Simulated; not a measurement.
# Timings for Si31H36: PBE, RPA@PBE and more

Si31H36 has 67 atoms, and is taken here as neutral and with spin multiplicity 1. A run at the RPA@PBE/def2-SVP level (738 basis functions) took 14 s, on one NVIDIA H100 GPU and 4 threads of an AMD EPYC 7R13 (Zen 3), building on an earlier run. Every run below took under a minute.

Neighbour distances: Si–Si 2.34 to 2.36 Å, Si–H 1.51 Å. Single points, computed with an electronic-structure code. Each one ran with one NVIDIA H100 GPU and 4 threads of an AMD EPYC 7R13 (Zen 3).

| Method | Basis | Energy (hartree) | Correlation energy (hartree) | HOMO–LUMO gap (eV) | Dipole (D) | Wall time | Notes |
| --- | --- | --- | --- | --- | --- | --- | --- |
| PBE-D4 | def2-SVP (738 functions) | −8989.16823 | – | 3.78 | – | 5.0 s | no search from other starts; density fitting; started from an earlier run |
| r²SCAN | 6-31G (475 functions) | −8994.47668 | – | – | 0.12 | 7.5 s | density fitting; also forces |
| HF | def2-mTZVP (790 functions) | −8978.16126 | – | – | 0.23 | 8.0 s | density fitting; also forces |
| PBE0-D4 | def2-SVP (738 functions) | −8990.08135 | – | 5.35 | 0.17 | 9.5 s | no search from other starts; density fitting; started from an earlier run; also forces |
| MP2 | def2-SVP (738 functions) | −8978.36830 | −3.02003 | – | – | 13 s | 155 frozen orbitals; no search from other starts; started from an earlier run |
| RPA@PBE | def2-SVP (738 functions) | −8980.54434 | −5.55323 | – | – | 14 s | 155 frozen orbitals; no search from other starts; started from an earlier run |

No ratio to PBE-D4/def2-SVP is drawn for the higher levels, since the runs differ in settings.

The RPA@PBE/def2-SVP run was launched with `dft run in.yaml --threads 4 --pin off --events-out ev --progress --plain --max-ram 46080MiB --backend cuda --devices 0, --max-vram 37GiB`.

Times are wall-clock times, each measured once on a shared host, where other jobs can slow it. Other jobs may have used the GPU too. The program was a development build of December 2026, and later builds may differ in speed. Unless noted, its times include a search for a lower state from other starts. Results belong to these settings; their convergence is not shown here.
